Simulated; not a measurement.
# What PBE and CCSD(T) cost for ZrSi6

ZrSi6 has 7 atoms, and is taken here with a charge of −1 and with spin multiplicity 4, which need not be its ground state. A run at the CCSD(T)/def2-SVPD level (178 basis functions) finished in 5.0 min, on 4 threads of an Arm Neoverse V1, building on an earlier run. Every run below took under ten minutes.

Neighbour distances: Zr–Si 2.70 to 3.38 Å, Si–Si 2.38 to 2.76 Å. Single points, computed with an electronic-structure code. Settings: unrestricted; no search from other starts; core potential; started from an earlier run. Hardware for each run: 4 threads of an Arm Neoverse V1.

| Method | Basis | Energy (hartree) | Correlation energy (hartree) | Wall time | Notes |
| --- | --- | --- | --- | --- | --- |
| PBE-D4 | def2-TZVPD (298 functions) | −1783.28069 | – | 18 s |  |
| r²SCAN-D4 | def2-TZVPD (298 functions) | −1783.96122 | – | 1.7 min |  |
| HF | def2-TZVPD (298 functions) | −1780.06530 | – | 2.6 min |  |
| PBE0-D4 | def2-TZVPD (298 functions) | −1783.37588 | – | 39 s |  |
| MP2 | def2-TZVPD (298 functions) | −1781.10209 | −1.03674 | 34 s | 30 frozen orbitals |
| CCSD(T) | def2-SVPD (178 functions) | −1780.41367 | −0.94654 | 5.0 min | 30 frozen orbitals |

No ratio to PBE-D4/def2-TZVPD is drawn for the higher levels, because of different settings or a start from an earlier run. The T1 diagnostic reaches 0.057, so coupled cluster is less dependable here than usual.

The CCSD(T)/def2-SVPD run was launched with `dft run in.yaml --threads 4 --pin off --events-out ev --progress --plain --max-ram 4787MiB`.

Each time is the wall time of a single run on a host shared with other jobs, which makes it rough. The times of the program are those of a development build of December 2026. The results hold for the settings shown, and need not be converged.
